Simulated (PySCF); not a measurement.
# C7H5: results and run times by method

C7H5 (SMILES C#C[c-]1cccc1) has 12 atoms, and is taken here with a charge of −1 and with spin multiplicity 1. A TDDFT calculation at the PBE0/def2-SVPD level (180 basis functions) finished in 37 s in PySCF, on 1 thread of an Arm Neoverse N1. Every run below took under a minute.

Neighbour distances: C–C 1.21 to 1.41 Å, C–H 1.05 to 1.09 Å. TDDFT calculations with polarisability, run with PySCF 2.14.0 (with in-house routines). Settings: def2-SVPD (180 functions); density fitting. Hardware for each run: 1 thread of an Arm Neoverse N1.

| Method | Lowest singlet excitation (eV) | HOMO–LUMO gap (eV) | Wall time | Notes |
| --- | --- | --- | --- | --- |
| PBE0 | 4.12 | 5.06 | 37 s | 6 singlets and 2 triplets; also fields on a grid |
| X3LYP | 3.80 | 4.60 | 43 s | 6 singlets and 2 triplets; Tamm–Dancoff |

No cost ratio is given, since the runs differ in settings.

Each time is the wall time of a single run on a host shared with other jobs, which makes it rough. The results hold for the settings shown, and need not be converged.
